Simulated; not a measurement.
# NaAlSe2: results and run times by method

The system is a crystal of composition NaAlSe2. A run at the r²SCAN level (8 atoms, 6×4×4 k mesh) needed 36 s, on 2 threads of an Arm Neoverse V1. Every run below took under a minute.

Cell: 8 atoms, space group Pmc2_1, edges of 3.929, 8.111 and 6.731 Å, angles of 90°, 26.82 Å³ per atom. Single points with forces and stress, computed with an electronic-structure code. Settings: a 6×4×4 k mesh; no spin polarisation. Each one ran with 2 threads of an Arm Neoverse V1.

| Method | Basis | Gap (eV) | Pressure (GPa) | Largest force (eV/Å) | Wall time | Notes |
| --- | --- | --- | --- | --- | --- | --- |
| PBE | PAW, 420 eV | 1.64 | 1.3 | 0.157 | 26 s | also bands on a path |
| r²SCAN | PAW, 500 eV | 2.20 | 0.0 | 0.005 | 36 s |  |

No cost ratio is given, since the runs differ in settings.

The r²SCAN run was launched with `dft run input.yaml --threads 2 --pin off --max-ram 3686MiB --backend cpu --events-out ev --progress --plain --runs-dir out`.

Times are wall-clock times, each measured once on a host shared with other jobs, which makes it rough. The times of the program are those of a development build of December 2026. Gaps are read on the k mesh, which can miss the band edges. Results belong to these settings; their convergence is not shown here.
